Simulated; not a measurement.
The cost of calculations on CH9ClOSi3

CH9ClOSi3 (SMILES CO[SiH2][SiH]([SiH3])Cl) has 15 atoms, and is taken here as neutral and with spin multiplicity 1. A run at the CCSD(T)/def2-SVP level (145 basis functions) finished in 62 s, on 2 threads of an Intel Xeon at 2.5 GHz (Skylake/Cascade Lake). Every run below took under five minutes.

Neighbour distances include: Si–Cl 2.11 Å, Si–Si 2.35 to 2.36 Å, Si–O 1.68 Å, C–O 1.42 Å. Single points, run with an electronic-structure code. Each one ran with 2 threads of an Intel Xeon at 2.5 GHz (Skylake/Cascade Lake).

Method   Basis                       Energy (hartree)  Correlation energy (hartree)  Wall time  Notes
MP2      def2-TZVPP (356 functions)  −1445.40791       −0.97223                      44 s       22 frozen orbitals
CCSD(T)  def2-SVP (145 functions)    −1444.69135       −0.86365                      62 s       22 frozen orbitals

No cost ratio is given, since the runs differ in settings.

Another geometry was used too. Neighbour distances include: Si–Cl 2.07 Å, Si–Si 2.33 Å, Si–O 1.63 Å, C–O 1.39 Å. Single point, run with an electronic-structure code. Settings: def2-SVP (145 functions); no search from other starts. r²SCAN-D4 took 6.3 s on 2 threads of an Intel Xeon at 2.5 GHz (Skylake/Cascade Lake). Result: energy −1446.80044 hartree, HOMO–LUMO gap 4.97 eV.

The CCSD(T)/def2-SVP run was launched with:
    dft run input.yaml --threads 2 --pin off --max-ram 5220MiB --events-out events.jsonl --progress --plain --runs-dir runs

Times are wall-clock times, each measured once on a host shared with other jobs, which makes it rough. The times of the program are those of a development build of December 2026. Unless noted, its times include a search for a lower state from other starts. The results hold for the settings shown, and need not be converged.
